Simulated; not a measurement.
# The cost of calculations on Li5N2

Li5N2 has 7 atoms, and is taken here with a charge of +1 and with spin multiplicity 3, which need not be its ground state. A run at the PBE0-D4/def2-TZVP level (132 basis functions) took 5.5 s, on 4 threads of an Arm Neoverse V2. Every run below took under a minute.

Neighbour distances: N–N 1.46 Å, Li–N 1.68 to 1.85 Å, Li–Li 2.93 to 2.95 Å. Single points, computed with an electronic-structure code. Settings: def2-TZVP (132 functions); unrestricted; no search from other starts. Hardware for each run: 4 threads of an Arm Neoverse V2.

| Method | Energy (hartree) | Wall time | Notes |
| --- | --- | --- | --- |
| PBE-D4 | −146.76736 | 6.0 s | started from an earlier run |
| r²SCAN-D4 | −146.91812 | 18 s | started from an earlier run |
| PBE0-D4 | −146.77540 | 5.5 s |  |

No ratio to PBE-D4 is drawn for r²SCAN-D4 or PBE0-D4, because of different settings or a start from an earlier run.

The PBE0-D4 run was launched with `dft run in.yaml --threads 4 --pin off --events-out ev --progress --plain --max-ram 3916MiB`.

Times are wall-clock times, each measured once on a host shared with other jobs, which makes it rough. The program was a development build of December 2026, and later builds may differ in speed. The results hold for the settings shown, and need not be converged.
